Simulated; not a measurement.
# Timings for Ga32AlAs32: r²SCAN and HSE06

The system is a supercell of composition Ga32AlAs32. A run at the HSE06 level (65 atoms, 1×1×1 shifted k mesh) finished in 3.0 min, on one NVIDIA H100 GPU and 4 threads of an AMD EPYC 7R13 (Zen 3). Every run below took under five minutes.

Cell: 65 atoms, edges of 11.320 Å, angles of 90°, 22.32 Å³ per atom. Single point with forces, populations and analysis of states, run with an electronic-structure code. Settings: plane waves to 420 eV with PAW; a 1×1×1 shifted k mesh; spin-polarised; symmetry off. HSE06 took 3.0 min on one NVIDIA H100 GPU and 4 threads of an AMD EPYC 7R13 (Zen 3). Result: largest force 0.039 eV/Å.

At one k point in this cell, the results of HSE06 may be off.

Cell: 65 atoms, edges of 11.320 Å, angles of 90°, 22.32 Å³ per atom. Its atoms' positions may differ from those above. Single point with forces, populations and analysis of states, run with an electronic-structure code. Settings: plane waves to 500 eV with PAW; a 1×1×1 shifted k mesh; spin-polarised; symmetry off. r²SCAN took 16 s on one NVIDIA GB300 GPU and 8 threads of an Arm Neoverse V2. Result: gap 0.12 eV, largest force 0.090 eV/Å, net moment 0.99 μB.

The HSE06 run was launched with `dft run in.yaml --threads 4 --pin off --max-ram 61750MiB --runs-dir r --events-out ev --progress --plain --backend cuda --devices 0, --max-vram 37GiB`.

Each time is the wall time of a single run on a shared host, where other jobs can slow it. Other jobs may have used the GPU too. The program was a development build of December 2026, and later builds may differ in speed. With spin, its times can include a search for a lower state. Gaps lie between the cell's highest filled and lowest empty level on the k mesh. The results hold for the settings shown, and need not be converged.
